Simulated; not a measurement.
# The cost of calculations on W4B4

W4B4 has 8 atoms, and is taken here as neutral and with spin multiplicity 1. A run at the MP2/def2-TZVP level (284 basis functions) needed 38 s, on 4 threads of an AMD EPYC 7R43 (Zen 3), building on an earlier run. Every run below took under a minute.

Neighbour distances: W–W 2.36 to 3.66 Å, W–B 2.04 to 2.33 Å, B–B 1.60 to 1.62 Å. Single points, run with an electronic-structure code. Settings: def2-TZVP (284 functions); no search from other starts; core potential; started from an earlier run. Each run used 4 threads of an AMD EPYC 7R43 (Zen 3).
- PBE-D4 (also forces): 7.0 s; energy −367.72666 hartree, HOMO–LUMO gap 0.71 eV, dipole 5.04 D
- revPBE-D4: 6.0 s; energy −367.99510 hartree, HOMO–LUMO gap 0.72 eV
- r²SCAN-D4: 13 s; energy −367.72449 hartree, HOMO–LUMO gap 0.79 eV
- CAM-B3LYP-D4: 21 s; energy −367.21166 hartree, HOMO–LUMO gap 3.70 eV
- PBE0-D4: 14 s; energy −367.45074 hartree, HOMO–LUMO gap 1.93 eV
- MP2 (4 frozen orbitals): 38 s; energy −366.31949 hartree, correlation energy −2.51273 hartree

No ratio to PBE-D4 is drawn for the higher levels, since the runs differ in settings.

The MP2 run was launched with `dft run in.yaml --threads 4 --pin off --events-out ev --progress --plain --max-ram 4787MiB`.

Each time is the wall time of a single run on a host shared with other jobs, which makes it rough. The times of the program are those of a development build of December 2026. The results hold for the settings shown, and need not be converged.
